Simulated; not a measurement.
# What PBE and CCSD(T) cost for NaH2

NaH2 has 3 atoms, and is taken here with a charge of +1 and with spin multiplicity 1. A run at the CCSD(T)/cc-pVQZ level (119 basis functions) finished in 12 s, on 1 thread of an Arm Neoverse V2.

Neighbour distances: Na–H 2.44 Å, H–H 0.75 Å. The geometry need not be a minimum. Single points, computed with an electronic-structure code.

| Method | Basis | Energy (hartree) | Correlation energy (hartree) | HOMO–LUMO gap (eV) | Wall time | Hardware | Notes |
| --- | --- | --- | --- | --- | --- | --- | --- |
| PBE | cc-pVQZ (119 functions) | −163.14411 | – | 9.35 | 0.87 s | 1 thread, Arm Neoverse V2 |  |
| revPBE | cc-pVQZ (119 functions) | −163.23127 | – | – | 0.87 s | 1 thread, Arm Neoverse V2 |  |
| r²SCAN | cc-pVQZ (119 functions) | −163.23944 | – | – | 2.1 s | 1 thread, Arm Neoverse V2 | also forces |
| HF | cc-pVQZ (119 functions) | −162.81492 | – | – | 0.42 s | 1 thread, Arm Neoverse V2 | unrestricted |
| B3LYP | cc-pVQZ (119 functions) | −163.28581 | – | – | 1.2 s | 1 thread, Arm Neoverse V2 |  |
| PBE0 | cc-pVQZ (119 functions) | −163.16282 | – | 11.68 | 1.2 s | 1 thread, Arm Neoverse V2 | also forces |
| ωB97M-V | cc-pVQZ (119 functions) | −163.24306 | – | 14.96 | 4.6 s | 1 thread, Arm Neoverse V2 | also forces |
| PBE-QIDH | cc-pVQZ (119 functions) | −163.07440 | – | – | 1.8 s | 1 thread, Arm Neoverse V2 | 5 frozen orbitals |
| MP2 | aug-cc-pVDZ (45 functions) | −162.83173 | −0.02739 | – | 0.67 s | 1 thread, AMD EPYC 7B13 (Zen 3) | 5 frozen orbitals; also forces |
| RPA@PBE | cc-pVQZ (119 functions) | −162.88848 | −0.07892 | – | 1.8 s | 1 thread, Arm Neoverse V2 | 5 frozen orbitals |
| SC-NEVPT2(2,8) | def2-SVP (25 functions) | −162.78066 | – | – | 1.2 s | 1 thread, AMD EPYC 7B13 (Zen 3) | frozen core; also forces |
| CCSD(T) | cc-pVQZ (119 functions) | −162.85531 | −0.04038 | – | 12 s | 1 thread, Arm Neoverse V2 | 5 frozen orbitals; also forces |
| BCCD(T) | cc-pVQZ (119 functions) | −162.85531 | −0.04038 | – | 2.2 s | 1 thread, Arm Neoverse V2 | 5 frozen orbitals |
| CCSDT | 6-31G* (23 functions) | −162.81407 | −0.02549 | – | 0.18 s | 1 thread, Arm Neoverse V2 | 5 frozen orbitals; no search from other starts |
| CCSDTQ | 6-31G (17 functions) | −162.81253 | −0.02522 | – | 1.9 s | 1 thread, AMD EPYC 7B13 (Zen 3) | 5 frozen orbitals; unrestricted |

At the same numerical settings on the same kind of machine, PBE-QIDH/cc-pVQZ took about 1.5 times as long as B3LYP/cc-pVQZ, RPA@PBE/cc-pVQZ about 1.5 times and BCCD(T)/cc-pVQZ about 1.8 times. No ratio to B3LYP/cc-pVQZ is drawn for the other higher levels, since the runs differ in hardware or settings.

Another geometry was used too. Neighbour distances: Na–H 2.46 Å. No bond of normal length joins NaH and H, which come within 0.81 Å. The geometry need not be a minimum. Single points, run with an electronic-structure code. Hardware for each run: 1 thread of an Arm Neoverse V2.

| Method | Basis | Energy (hartree) | HOMO–LUMO gap (eV) | Wall time | Notes |
| --- | --- | --- | --- | --- | --- |
| PBE | cc-pVQZ (119 functions) | −163.14232 | 8.99 | 0.93 s |  |
| full CI | def2-mTZVP (20 functions) | −162.82234 | – | 0.09 s | 5 frozen orbitals |

No ratio is drawn from the two times, since the runs differ in settings.

The CCSD(T)/cc-pVQZ run was launched with `dft run in.yaml --threads 1 --pin off --events-out ev --progress --plain --max-ram 2393MiB`.

Each time is the wall time of a single run on a shared host, where other jobs can slow it. The program was a development build of December 2026, and later builds may differ in speed. Unless noted, its times include a search for a lower state from other starts. Results belong to these settings; their convergence is not shown here.
